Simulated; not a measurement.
# Timings for C3H11NSi3: r²SCAN, CCSD(T) and more

C3H11NSi3 (SMILES C#C[SiH2]N([SiH3])[SiH2]C) has 18 atoms, and is taken here as neutral and with spin multiplicity 1. A run at the CCSD(T)/def2-SVP level (165 basis functions) needed 11 s, on 4 threads of an Intel Xeon 6975P-C (Granite Rapids).

Neighbour distances include: Si–N 1.76 to 1.78 Å, Si–C 1.84 to 1.88 Å, C–C 1.23 Å, Si–H 1.50 to 1.51 Å. Single points, computed with an electronic-structure code. Each run used 4 threads of an Intel Xeon 6975P-C (Granite Rapids).

| Method | Basis | Energy (hartree) | Correlation energy (hartree) | Wall time | Notes |
| --- | --- | --- | --- | --- | --- |
| MP2 | def2-TZVPP (404 functions) | −1042.45488 | −1.06457 | 8.1 s | 19 frozen orbitals |
| CCSD(T) | def2-SVP (165 functions) | −1041.85873 | −0.97904 | 11 s | 19 frozen orbitals |

No cost ratio is given, since the runs differ in settings.

Another geometry was used too. Neighbour distances include: Si–N 1.74 to 1.75 Å, Si–C 1.86 to 1.89 Å, C–C 1.20 Å, Si–H 1.46 to 1.47 Å. Single point, computed with an electronic-structure code. Settings: def2-SVP (165 functions); no search from other starts. r²SCAN-D4 took 1.2 s on 4 threads of an Intel Xeon 6975P-C (Granite Rapids). Result: energy −1043.58440 hartree.

The CCSD(T)/def2-SVP run was launched with `dft run input.yaml --threads 4 --pin off --max-ram 7830MiB --events-out events.jsonl --progress --plain --runs-dir runs`.

Times are wall-clock times, each measured once on a host shared with other jobs, which makes it rough. The times of the program are those of a development build of December 2026. Unless noted, its times include a search for a lower state from other starts. The results hold for the settings shown, and need not be converged.
